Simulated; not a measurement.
How long does r²SCAN take for C4H9BGeSi?

C4H9BGeSi (SMILES B[Si]1([GeH3])C=CC=C1) has 16 atoms, and is taken here as neutral and with spin multiplicity 1. A run at the r²SCAN-D4/def2-SVP level (165 basis functions) took 7.5 s, on 2 threads of an Intel Xeon at 2.5 GHz (Skylake/Cascade Lake). Every run below took under ten seconds.

Neighbour distances include: Ge–Si 2.39 Å, Si–C 1.89 Å, B–Si 1.94 Å, C–C 1.34 to 1.45 Å. Single points, run with an electronic-structure code. Each one ran with 2 threads of an Intel Xeon at 2.5 GHz (Skylake/Cascade Lake).

Method     Basis                     Energy (hartree)  HOMO–LUMO gap (eV)  Wall time  Notes
r²SCAN-D4  def2-SVP (165 functions)  −2548.47830       2.52                7.5 s      no search from other starts
HF         STO-3G (61 functions)     −2516.55378       –                   1.6 s

No ratio is drawn from the two times, since the runs differ in settings.

The r²SCAN-D4/def2-SVP run was launched with:
    dft run input.yaml --threads 2 --pin off --max-ram 5220MiB --events-out events.jsonl --progress --plain --runs-dir runs

Each time is the wall time of a single run on a host shared with other jobs, which makes it rough. The times of the program are those of a development build of December 2026. Unless noted, its times include a search for a lower state from other starts. The results hold for the settings shown, and need not be converged.
